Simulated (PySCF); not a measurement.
# Timings for C4H10P: ωB97X and PBE0

C4H10P (SMILES C[P+]1(C)CC1) has 15 atoms, and is taken here with a charge of +1 and with spin multiplicity 1. An NMR calculation at the PBE0/pcSseg-1 level (142 basis functions) finished in 14 s in PySCF, on 1 thread of an Arm Neoverse V2. Every run below took under a minute.

Neighbour distances: C–P 1.79 to 1.81 Å, C–C 1.54 Å, C–H 1.08 to 1.09 Å. NMR calculation with field gradients, computed with PySCF 2.14.0 (with in-house routines). Settings: pcSseg-1 (142 functions); density fitting. PBE0 took 14 s on 1 thread of an Arm Neoverse V2. Result: mean C shielding 177.3 ppm, mean H shielding 29.48 ppm, HOMO–LUMO gap 9.14 eV.

Another geometry was used too. Neighbour distances: C–P 1.79 Å, C–C 1.53 Å, C–H 1.10 Å. Single point, computed with PySCF 2.14.0 (with in-house routines). Settings: ma-def2-SVP (144 functions); density fitting; continuum solvent, methanol. ωB97X-D3(BJ) took 6.0 s on 1 thread of an Arm Neoverse V1. Result: energy −499.52415 hartree, HOMO–LUMO gap 12.83 eV.

Times are wall-clock times, each measured once on a host shared with other jobs, which makes it rough. The results hold for the settings shown, and need not be converged.
